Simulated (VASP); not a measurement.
# Fe (Im-3m) in VASP: a series of runs

One crystal, Fe, is run at these levels: PBEsol, LDA; tasks: phonons, elastic constants.

Everything below comes from runs of VASP 6.6.1. Logs are shortened: lines on timing, memory, paths and dates and some standing lists are left out, and cuts for length are marked.

**1. The structure**

Symmetry: Im-3m, No. 229, cubic system. The conventional cell has a = 2.886 Å, b = 2.886 Å, c = 2.886 Å, α = 90.00°, β = 90.00°, γ = 90.00°. Fe (site symmetry m-3m) has 8 Fe at 2.50 Å as nearest neighbours.

**2. Phonons, PBEsol, collinear spin, typed start**

The input, INCAR:

```
SYSTEM = Fe
PREC = Accurate
ENCUT = 520
EDIFF = 1E-8
ISMEAR = -1
SIGMA = 0.05
LREAL = .FALSE.
LASPH = .TRUE.
NELM = 150
ALGO = Normal
ISIF = 2
LWAVE = .FALSE.
LCHARG = .FALSE.
ISPIN = 2
MAGMOM = 3
LORBIT = 11
LMAXMIX = 4
GGA = PS
IBRION = 8
NSW = 1
```

The input, KPOINTS:

```
regular mesh
0
G
  10 10 10
  0 0 0
```

The input, POSCAR:

```
Fe
1.0
   -1.4430000000      1.4430000000      1.4430000000
    1.4430000000     -1.4430000000      1.4430000000
    1.4430000000      1.4430000000     -1.4430000000
Fe
1
Direct
    0.0000000000      0.0000000000      0.0000000000
```

Potentials or basis: VASP PAW PBE potentials, release 64 (Fe).

The run is started by

```bash
$ cat potpaw_PBE.64/Fe/POTCAR > POTCAR
$ mpirun -np 1 vasp_std > vasp.out
```

OUTCAR:

```text
SYSTEM = Fe
   PREC = Accurate
   ENCUT = 520
   EDIFF = 1E-8
   ISMEAR = -1
   LREAL = .FALSE.
   LASPH = .TRUE.
   NELM = 150
   ISIF = 2
   ISPIN = 2
   LORBIT = 11
   GGA = PS
   IBRION = 8
   NSW = 1

 ion  position               nearest neighbor table
   1  0.000  0.000  0.000-

  LATTYP: Found a body centered cubic cell.
 ALAT       =     2.8860000000

  Lattice vectors:

 A1 = (  -1.4430000000,   1.4430000000,   1.4430000000)
 A2 = (   1.4430000000,  -1.4430000000,   1.4430000000)
 A3 = (   1.4430000000,   1.4430000000,  -1.4430000000)

Analysis of symmetry for initial positions (statically):
=====================================================================
 Subroutine PRICEL returns:
 Original cell was already a primitive cell.

 Routine SETGRP: Setting up the symmetry group for a
 body centered cubic supercell.

 Subroutine GETGRP returns: Found 48 space group operations
 (whereof 48 operations were pure point group operations)
 out of a pool of 48 trial point group operations.

The static configuration has the point symmetry O_h .

Analysis of symmetry for dynamics (positions and initial velocities):
=====================================================================
 Subroutine PRICEL returns:
 Original cell was already a primitive cell.

 Routine SETGRP: Setting up the symmetry group for a
 body centered cubic supercell.

 Subroutine GETGRP returns: Found 48 space group operations
 (whereof 48 operations were pure point group operations)
 out of a pool of 48 trial point group operations.

The dynamic configuration has the point symmetry O_h .

Analysis of structural, dynamic, and magnetic symmetry:
=====================================================================
 Subroutine PRICEL returns:
 Original cell was already a primitive cell.

[... 799 lines left out ...]
  -------------------------------------------------------------------------------------
  Total       -1.4573842     -1.4573842     -1.4573842      0.0000000      0.0000000     -0.0000000
  in kB     -194.2789025   -194.2789025   -194.2789025      0.0000000      0.0000000     -0.0000000
  external PRESSURE =    -194.2789025 kB  Pullay stress =       0.0000000 kB

 VOLUME and BASIS-vectors are now :
 -----------------------------------------------------------------------------
  energy-cutoff  :      520.00
  volume of cell :       12.02
      direct lattice vectors                 reciprocal lattice vectors
    -1.443000000  1.443000000  1.443000000     0.000000000  0.346500347  0.346500347
     1.443000000 -1.443000000  1.443000000     0.346500347  0.000000000  0.346500347
     1.443000000  1.443000000 -1.443000000     0.346500347  0.346500347  0.000000000

 POSITION                                       TOTAL-FORCE (eV/Angst)
 -----------------------------------------------------------------------------------
      0.00000      0.00000      0.00000         0.000000      0.000000      0.000000
 -----------------------------------------------------------------------------------
    total drift:                                0.000000     -0.000000      0.000000

  FREE ENERGIE OF THE ION-ELECTRON SYSTEM (eV)
  ---------------------------------------------------
  free  energy   TOTEN  =        -8.8477968483 eV

  energy  without entropy=       -8.8384108139  energy(sigma->0) =       -8.84310383

[... ionic steps 2 to 3 ...]

--------------------------------------- Ionic step        4  -------------------------------------------

 Free energy of the ion-electron system (eV)
  ---------------------------------------------------
  ---------------------------------------------------
  free energy    TOTEN  =        -0.15221095 eV

  energy without entropy =       -0.15221095

------------------------ aborting loop because EDIFF is reached ----------------------------------------

 INTERNAL STRAIN TENSOR  FOR ION    1  DIRECTION 1   (eV/Angst):
 -----------------------------------------------------------------------------
     0.00744  0.00000  0.00000
     0.00000  0.00139 -0.00000
     0.00000 -0.00000  0.00139

 INTERNAL STRAIN TENSOR FOR ION    1 for displacements in x,y,z  (eV/Angst):
          X           Y           Z          XY          YZ          ZX
  --------------------------------------------------------------------------------
  x     0.00000     0.00000     0.00000     0.00000     0.00000     0.00000
  y     0.00000     0.00000     0.00000     0.00000     0.00000     0.00000
  z     0.00000     0.00000     0.00000     0.00000     0.00000     0.00000

 SECOND DERIVATIVES (NOT SYMMETRIZED)
 ------------------------------------
               1X          1Y          1Z
  1X     0.025716    0.000000    0.000000
  1Y     0.000000    0.025716    0.000000
  1Z     0.000000    0.000000    0.025716

 Eigenvectors and eigenvalues of the dynamical matrix
 ----------------------------------------------------

   1 f/i=    0.335470 THz     2.107822 2PiTHz   11.190085 cm-1     1.387393 meV
             X         Y         Z           dx          dy          dz
      0.000000  0.000000  0.000000     1.000000    0.000000    0.000000

   2 f/i=    0.335470 THz     2.107822 2PiTHz   11.190085 cm-1     1.387393 meV
             X         Y         Z           dx          dy          dz
      0.000000  0.000000  0.000000     0.000000    1.000000    0.000000

   3 f/i=    0.335470 THz     2.107822 2PiTHz   11.190085 cm-1     1.387393 meV
             X         Y         Z           dx          dy          dz
      0.000000  0.000000  0.000000     0.000000    0.000000    1.000000

--------------------------------------------------------------------------------------------------------

 ELASTIC MODULI CONTR FROM IONIC RELAXATION (kBar)
 Direction    XX          YY          ZZ          XY          YZ          ZX
 --------------------------------------------------------------------------------
 XX           0.0000      0.0000      0.0000      0.0000      0.0000      0.0000
 YY           0.0000      0.0000      0.0000      0.0000      0.0000      0.0000
 ZZ           0.0000      0.0000      0.0000      0.0000      0.0000      0.0000
 XY           0.0000      0.0000      0.0000      0.0000      0.0000      0.0000
 YZ           0.0000      0.0000      0.0000      0.0000      0.0000      0.0000
 ZX           0.0000      0.0000      0.0000      0.0000      0.0000      0.0000
 --------------------------------------------------------------------------------

 total charge

# of ion       s       p       d       tot
------------------------------------------
    1        0.464   0.497   6.199   7.159

 magnetization (x)

# of ion       s       p       d       tot
------------------------------------------
    1       -0.016  -0.059   2.268   2.193
```

OSZICAR:

```text
N       E                     dE             d eps       ncg     rms          rms(c)
DAV:   1     0.178838382371E+02    0.17884E+02   -0.39500E+03  1946   0.951E+02
[... 29 lines left out ...]
RMM:   7    -0.152240467610E+00    0.20771E-06   -0.55884E-07  7091   0.664E-03    0.349E-03
RMM:   8    -0.152214382028E+00    0.26086E-04   -0.11226E-07  6723   0.313E-03    0.728E-04
RMM:   9    -0.152212241238E+00    0.21408E-05   -0.19568E-08  7287   0.136E-03    0.156E-04
RMM:  10    -0.152211842259E+00    0.39898E-06   -0.27627E-09  7488   0.463E-04    0.933E-05
RMM:  11    -0.152211107270E+00    0.73499E-06   -0.24689E-10  7432   0.143E-04    0.355E-05
RMM:  12    -0.152210939280E+00    0.16799E-06   -0.12991E-10  7500   0.628E-05    0.511E-06
RMM:  13    -0.152210947215E+00   -0.79346E-08   -0.58377E-11  7623   0.173E-05    0.203E-06
 Linear response finished
```

stdout:

```text
POSCAR found type information on POSCAR Fe
 POSCAR found :  1 types and       1 ions
 scaLAPACK will be used
 -----------------------------------------------------------------------------
|                                                                             |
|                                                                             |
|     You enforced a specific xc type in the INCAR file but a different       |
|     I HOPE YOU KNOW WHAT YOU ARE DOING!                                     |
|                                                                             |
 -----------------------------------------------------------------------------

 LDA part: xc-table for (Slater+PW92), standard interpolation
 POSCAR, INCAR and KPOINTS ok, starting setup
 FFT: planning ... GRIDC
 FFT: planning ... GRID_SOFT
 FFT: planning ... GRID
 WAVECAR not read
 entering main loop
 Linear response reoptimize wavefunctions to high precision
 Linear response DOF=           1
 Linear response progress:
 first order change of Fermi-energy  -0.12571E-03
 force on displaced ion       1 direction 1 :   0.026   0.000   0.000
 Linear response finished
```

It took 40 s on 1 thread of AMD EPYC 9R14 (Zen 4), shared host; peak memory 0.14 GiB.

What came out:

| Property | Result |
| --- | --- |
| Net moment | 2.19 μB per cell |
| Site moments | Fe +2.19 μB |
| Valence electrons inside the program's atomic spheres | Fe 7.16 |

Caveat: some modes are imaginary; the PAW data sets were made with another functional, which shifts forces and pressure a little.

**3. Elastic constants, LDA, collinear spin, typed start**

The input, INCAR:

```
PREC = Accurate
ENCUT = 600
EDIFF = 1E-8
ISMEAR = -1
SIGMA = 0.05
LREAL = False
LASPH = True
NELM = 150
ALGO = Fast
ISIF = 3
LWAVE = False
LCHARG = True
ISPIN = 2
MAGMOM = 3
LORBIT = 11
LMAXMIX = 4
IBRION = 6
NFREE = 2
POTIM = 0.015
NSW = 1
```

The input, KPOINTS:

```
regular mesh
0
Gamma
  10 10 10
```

POSCAR is that of step 2.

Potentials or basis: VASP PAW LDA potentials, release 64 (Fe).

The run is started by

```bash
$ cat potpaw_LDA.64/Fe/POTCAR > POTCAR
$ mpirun -np 1 vasp_std > vasp.out
```

Wall time 4.5 min (1 thread of Intel Xeon 6975P-C (Granite Rapids), shared host); peak memory 0.25 GiB.

The run converged. Its results:

- Net moment: 2.15 μB per cell
- Site moments: Fe +2.13 μB
- Valence electrons inside the program's atomic spheres: Fe 7.17
- Elastic constants C11, C12, C44: 211, 85, 73 GPa
- Voigt bulk modulus: 127 GPa

Elastic tensor in Voigt notation (GPa, in the Cartesian axes of the cell as first typed):
```
211  85  85   0   0   0
 85 211  85   0   0   0
 85  85 211   0   0   0
  0   0   0  73   0   0
  0   0   0   0  73   0
  0   0   0   0   0  73
```

Clamped-ion elastic tensor (GPa):
```
211  85  85   0   0   0
 85 211  85   0   0   0
 85  85 211   0   0   0
  0   0   0  73   0   0
  0   0   0   0  73   0
  0   0   0   0   0  73
```

On the elastic constants: the cell is under a tension of 27.2 GPa (a pressure of −27.2 GPa), the mean of the first three numbers on the first "in kB" line of OUTCAR. That line isn't among those quoted here. With IBRION = 6, VASP's tables follow a convention in which the nine constants of the upper-left block (C11, C12, …, C33) lack the cell's pressure, while stability, moduli and sound speeds follow from the slopes of stress against strain, which include it. So 27.2 GPa was taken from those nine, and the others, such as C44, are unchanged. That makes C11 211 GPa in place of 238, and the Voigt bulk modulus 127 GPa in place of 154.

Caveat: the cell is under stress, which shifts elastic constants.
